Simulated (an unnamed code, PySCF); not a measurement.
# What r²SCAN and CCSD(T) cost for C5H11Br

C5H11Br (SMILES CCC(C)CBr) has 17 atoms, and is taken here as neutral and with spin multiplicity 1. A run at the CCSD(T)/def2-SVP level (157 basis functions) finished in 50 s in the unnamed code, on 4 threads of an Arm Neoverse V1.

Neighbour distances: C–Br 1.96 Å, C–C 1.52 to 1.53 Å, C–H 1.10 to 1.11 Å. Single points, run with the unnamed code. Each run used 4 threads of an Arm Neoverse V1.

| Method | Basis | Energy (hartree) | Correlation energy (hartree) | Wall time | Notes |
| --- | --- | --- | --- | --- | --- |
| MP2 | def2-TZVPP (357 functions) | −2769.40217 | −1.16344 | 11 s | 14 frozen orbitals |
| CCSD(T) | def2-SVP (157 functions) | −2768.76882 | −1.05729 | 50 s | 14 frozen orbitals |

No cost ratio is given, since the runs differ in settings.

Another geometry was used too. Neighbour distances: C–Br 1.95 Å, C–C 1.52 to 1.53 Å, C–H 1.09 to 1.10 Å. TDDFT calculation with polarisability and fields on a grid, computed with PySCF 2.14.0 (with in-house routines). Settings: def2-SVPD (229 functions); density fitting; PBE0 (6 singlets and 2 triplets). Result: lowest singlet excitation 6.16 eV, HOMO–LUMO gap 7.70 eV.

Neighbour distances: C–Br 1.95 Å, C–C 1.52 to 1.53 Å, C–H 1.09 to 1.10 Å. Single point, computed with the unnamed code. Settings: def2-SVP (157 functions); no search from other starts. r²SCAN-D4 took 2.2 s on 4 threads of an Arm Neoverse V1. Result: energy −2770.73024 hartree.

The CCSD(T)/def2-SVP run was launched with `dft run input.yaml --threads 4 --pin off --max-ram 7830MiB --events-out events.jsonl --progress --plain --runs-dir runs`.

Times are wall-clock times, each measured once on a shared host, where other jobs can slow it. The unnamed code was a development build of December 2026, and later builds may differ in speed. Unless noted, its times include a search for a lower state from other starts. The results hold for the settings shown, and need not be converged.
